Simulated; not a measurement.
# C9H16: results and run times by method

C9H16 has 25 atoms, and is taken here with a charge of +1 and with spin multiplicity 2. A run at the BHLYP/def2-mTZVP level (219 basis functions) finished in 66 s, on 4 threads of an AMD EPYC 7R13 (Zen 3). Every run below took under five minutes.

Neighbour distances: C–C 1.20 to 1.53 Å, C–H 1.09 to 1.10 Å. Single point with forces, computed with an electronic-structure code. Settings: def2-mTZVP (219 functions); unrestricted. BHLYP took 66 s on 4 threads of an AMD EPYC 7R13 (Zen 3). Result: energy −352.07209 hartree.

Another geometry was used too. Neighbour distances: C–C 1.17 to 1.60 Å, C–H 1.04 to 1.17 Å. The geometry need not be a minimum. Single point with forces, computed with an electronic-structure code. Settings: pcseg-2 (494 functions); unrestricted. LDA took 31 s on one NVIDIA H100 GPU and 4 threads of an AMD EPYC 7R13 (Zen 3). Result: energy −348.96198 hartree.

The BHLYP/def2-mTZVP run was launched with `dft run in.yaml --threads 4 --pin off --events-out ev --progress --plain --max-ram 66560MiB --backend cpu`.

Each time is the wall time of a single run on a host shared with other jobs, which makes it rough. Other jobs may have used the GPU too. The times of the program are those of a development build of December 2026. Unless noted, its times include a search for a lower state from other starts. The results hold for the settings shown, and need not be converged.
